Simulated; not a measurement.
# How long does CCSD(T) take for CHClGeLi?

CHClGeLi (SMILES [Cl]1->[Li]2[Ge][CH]12) has 5 atoms, and is taken here as neutral and with spin multiplicity 2. A run at the CCSD(T)/def2-SVP level (78 basis functions) took 23 s, on 1 thread of an Arm Neoverse V1. Every run below took under a minute.

Neighbour distances include: Ge–C 1.86 Å, Li–Ge 2.61 Å, C–Cl 1.86 Å, Li–Cl 2.21 Å. Single points, run with an electronic-structure code. Settings: unrestricted. Each run used 1 thread of an Arm Neoverse V1.
- MP2 (def2-TZVPP, 154 functions; 15 frozen orbitals): 28 s; energy −2581.36467 hartree, correlation energy −0.60774 hartree
- CCSD(T) (def2-SVP, 78 functions; 15 frozen orbitals): 23 s; energy −2580.80372 hartree, correlation energy −0.51883 hartree

No ratio is drawn from the two times, since the runs differ in settings. ⟨S²⟩ of the unrestricted determinant reaches 1.08, against 0.75 for a pure spin state.

The CCSD(T)/def2-SVP run was launched with `dft run input.yaml --threads 1 --pin off --max-ram 2610MiB --events-out events.jsonl --progress --plain --runs-dir runs`.

Each time is the wall time of a single run on a host shared with other jobs, which makes it rough. The times of the program are those of a development build of December 2026. Unless noted, its times include a search for a lower state from other starts. The results hold for the settings shown, and need not be converged.
